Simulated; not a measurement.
# What PBEsol and HSE06 cost for Be31VSe32

The system is a supercell of composition Be31VSe32 with a charge of −1 per cell. A run at the HSE06 level (64 atoms, 1×1×1 shifted k mesh) took 21 s, on one NVIDIA GB200 GPU and 8 threads of an Arm Neoverse V2.

Cell: 64 atoms, edges of 10.258 Å, angles of 90°, 16.86 Å³ per atom. Single point with forces, populations and analysis of states, run with an electronic-structure code. Settings: plane waves to 420 eV with PAW; a 1×1×1 shifted k mesh; no spin polarisation; symmetry off. HSE06 took 21 s on one NVIDIA GB200 GPU and 8 threads of an Arm Neoverse V2. Result: gap 1.12 eV, largest force 0.500 eV/Å.

Starting cell: 64 atoms, edges of 10.258 Å, angles of 90°, 16.86 Å³ per atom. Its atoms' positions may differ from those above. Relaxation of the atoms, run with an electronic-structure code. Further output: populations. Settings: plane waves to 420 eV with PAW; a 1×1×1 shifted k mesh; spin-polarised; symmetry off. PBEsol took 9.3 s on one NVIDIA GB200 GPU and 8 threads of an Arm Neoverse V2. Result: no gap, net moment 4.00 μB.

The HSE06 run was launched with `dft run in.yaml --threads 8 --pin off --max-ram 118750MiB --runs-dir r --events-out ev --progress --plain --backend cuda --devices 0, --max-vram 170GiB`.

Times are wall-clock times, each measured once on a host shared with other jobs, which makes it rough. Other jobs may have used the GPU too. The times of the program are those of a development build of December 2026. With spin, its times can include a search for a lower state. Gaps lie between the cell's highest filled and lowest empty level on the k mesh. The 1×1×1 mesh is coarse, and a denser one would cost more. Results belong to these settings; their convergence is not shown here.
